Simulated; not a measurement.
# NaMg32Te32 at 2 levels of theory: results, times and hardware

The system is a supercell of composition NaMg32Te32. A run at the HSE06 level (65 atoms, 1×1×1 shifted k mesh) needed 2.5 min, on one NVIDIA GB300 GPU and 8 threads of an Arm Neoverse V2.

Cell: 65 atoms, edges of 12.878 Å, angles of 90°, 32.85 Å³ per atom. Single point with forces, populations and analysis of states, computed with an electronic-structure code. Settings: plane waves to 420 eV with PAW; a 1×1×1 shifted k mesh; spin-polarised; symmetry off. HSE06 took 2.5 min on one NVIDIA GB300 GPU and 8 threads of an Arm Neoverse V2. Result: largest force 0.062 eV/Å.

At one k point in this cell, the results of HSE06 may be off.

Starting cell: 65 atoms, edges of 12.878 Å, angles of 90°, 32.85 Å³ per atom. Its atoms' positions may differ from those above. Relaxation of the atoms, run with an electronic-structure code. Further output: populations. Settings: plane waves to 420 eV with PAW; a 1×1×1 shifted k mesh; spin-polarised; symmetry off. PBEsol took 13 s on one NVIDIA GB300 GPU and 8 threads of an Arm Neoverse V2. Result: gap 0.14 eV, net moment 1.00 μB.

The HSE06 run was launched with `dft run in.yaml --threads 8 --pin off --max-ram 118750MiB --runs-dir r --events-out ev --progress --plain --backend cuda --devices 0,`.

Times are wall-clock times, each measured once on a host shared with other jobs, which makes it rough. Other jobs may have used the GPU too. The program was a development build of December 2026, and later builds may differ in speed. With spin, its times can include a search for a lower state. Gaps lie between the cell's highest filled and lowest empty level on the k mesh. Results belong to these settings; their convergence is not shown here.
